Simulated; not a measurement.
# GeBi5O at 2 levels of theory: results, times and hardware

The system is a crystal of composition GeBi5O. A run at the r²SCAN level (14 atoms, 8×8×2 k mesh) took 1.7 min, on 1 thread of an Intel Xeon 6975P-C (Granite Rapids).

Cell: 14 atoms, space group P4/nmm, edges of 3.819, 3.819 and 26.740 Å, angles of 90°, 27.86 Å³ per atom. Single points with forces and stress, run with an electronic-structure code. Settings: no spin polarisation.
- PBE (plane waves to 420 eV with PAW; 6×6×1 mesh): 30 s on 1 thread of an Arm Neoverse V2; no gap, pressure 0.2 GPa, largest force 0.255 eV/Å
- r²SCAN (plane waves to 500 eV with PAW; 8×8×2 mesh): 1.7 min on 1 thread of an Intel Xeon 6975P-C (Granite Rapids); no gap, pressure −1.3 GPa, largest force 0.347 eV/Å

No ratio is drawn from the two times, since the runs differ in hardware and settings.

The r²SCAN run was launched with `dft run input.yaml --threads 1 --pin off --max-ram 2560MiB --backend cpu --events-out ev --progress --plain --runs-dir out`.

Times are wall-clock times, each measured once on a shared host, where other jobs can slow it. The program was a development build of December 2026, and later builds may differ in speed. Results belong to these settings; their convergence is not shown here.
